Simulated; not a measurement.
# Timings for Hf8O15: PBE, HSE06 and more

The system is a supercell of composition Hf8O15 with a charge of −1 per cell. A run at the HSE06 level (23 atoms, 1×1×1 shifted k mesh) took 36 s, on one NVIDIA H100 GPU and 2 threads of an AMD EPYC 7R13 (Zen 3), building on an earlier run. Every run below took under a minute.

Cell: 23 atoms, edges of 7.192, 7.352 and 7.330 Å, angles of 58.7°, 60.8° and 60.5°, 11.91 Å³ per atom. Single points with forces, run with an electronic-structure code. Settings: a 1×1×1 shifted k mesh; spin-polarised; total moment held. Each one ran with one NVIDIA H100 GPU and 2 threads of an AMD EPYC 7R13 (Zen 3).

| Method | Basis | Gap (eV) | Largest force (eV/Å) | Net moment (μB) | Wall time | Notes |
| --- | --- | --- | --- | --- | --- | --- |
| PBE | PAW (an earlier set), 550 eV | 0.53 | 0.020 | 1.00 | 3.1 s |  |
| r²SCAN | PAW (an earlier set), 500 eV | 0.83 | 0.142 | 1.00 | 9.1 s |  |
| HSE06 | PAW (an earlier set), 420 eV | 1.39 | 0.214 | 1.00 | 36 s | started from an earlier run; also populations, field gradients and analysis of states |

No ratio to PBE is drawn for r²SCAN or HSE06, since the runs differ in settings. At one k point in this cell, the results of HSE06 may be off. A busy host probably lengthened the runs of PBE and r²SCAN.

Times are wall-clock times, each measured once on a host shared with other jobs, which makes it rough. Other jobs may have used the GPU too. The program was a development build of December 2026, and later builds may differ in speed. With spin, its times can include a search for a lower state. Gaps lie between the cell's highest filled and lowest empty level on the k mesh. The 1×1×1 mesh is coarse, and a denser one would cost more. Results belong to these settings; their convergence is not shown here.
